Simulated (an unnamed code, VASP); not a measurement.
# Tl4BrCl3 at 2 levels of theory: results, times and hardware

The system is a crystal of composition Tl4BrCl3. A relaxation of cell and atoms at the r²SCAN+rVV10 level (8 atoms, 6×6×2 k mesh) needed 5.1 min in the unnamed code, on 4 threads of an Intel Xeon at 2.5 GHz (Skylake/Cascade Lake).

Starting cell: 8 atoms, space group Pmm2, edges of 4.721, 4.242 and 11.936 Å, angles of 90°, 29.88 Å³ per atom. Relaxation of cell and atoms, computed with the unnamed code. Further output: fields on a grid. Settings: plane waves to 500 eV with PAW; a 6×6×2 k mesh; no spin polarisation. r²SCAN+rVV10 took 5.1 min on 4 threads of an Intel Xeon at 2.5 GHz (Skylake/Cascade Lake). Result: relaxed volume 30.22 Å³/atom, gap 2.47 eV.

The cell is the same as at the start above. Single point with forces and stress, computed with VASP 6.6.1. Settings: plane waves to 500 eV with PAW (Br, Cl, Tl_d); a 6×4×2 k mesh; no spin polarisation; PBEsol with 1 MPI rank on an AMD EPYC (Zen 5). Result: gap 2.09 eV, pressure −0.1 GPa.

The r²SCAN+rVV10 run was launched with `dft run input.yaml --threads 4 --pin off --max-ram 4608MiB --backend cpu --events-out ev --progress --plain --runs-dir out`.

Each time is the wall time of a single run on a host shared with other jobs, which makes it rough. The unnamed code was a development build of December 2026, and later builds may differ in speed. Gaps are read on the k mesh, which can miss the band edges. Results belong to these settings; their convergence is not shown here.
